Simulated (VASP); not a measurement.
# Timings for Ti3Tl: LDA, r²SCAN and more

The system is a crystal of composition Ti3Tl. A run at the r²SCAN level (4 atoms, 14×14×14 k mesh) needed 37 min in VASP, with 1 MPI rank on an Intel Xeon.

Cell: 4 atoms, space group I4/mmm, edges of 5.274 Å, angles of 134.8°, 134.8° and 65.8°, 18.17 Å³ per atom. Single points with forces and stress, run with VASP 6.6.1. Settings: plane waves to 520 eV with PAW (Ti_sv, Tl_d); no spin polarisation.

| Method | k mesh | Gap (eV) | Pressure (GPa) | Wall time | Hardware | Notes |
| --- | --- | --- | --- | --- | --- | --- |
| LDA | 14×14×14 | none | −6.9 | 6.7 min | 1 MPI rank, Intel Xeon 6975P-C (Granite Rapids) | also fields on a grid |
| PBEsol | 8×8×8 | none | −3.3 | 3.1 min | 1 MPI rank, Intel Xeon Platinum 8488C (Sapphire Rapids) |  |
| r²SCAN | 14×14×14 | none | 0.1 | 37 min | 1 MPI rank, Intel Xeon | also fields on a grid |

No ratio to LDA is drawn for r²SCAN, since the runs differ in hardware. The time of r²SCAN includes a first step with PBE, which took 8.7 min.

Each step of the r²SCAN run was launched with `mpirun -np 1 vasp_std > vasp.out`.

Each time is the wall time of a single run on a shared host, where other jobs can slow it. The results hold for the settings shown, and need not be converged.
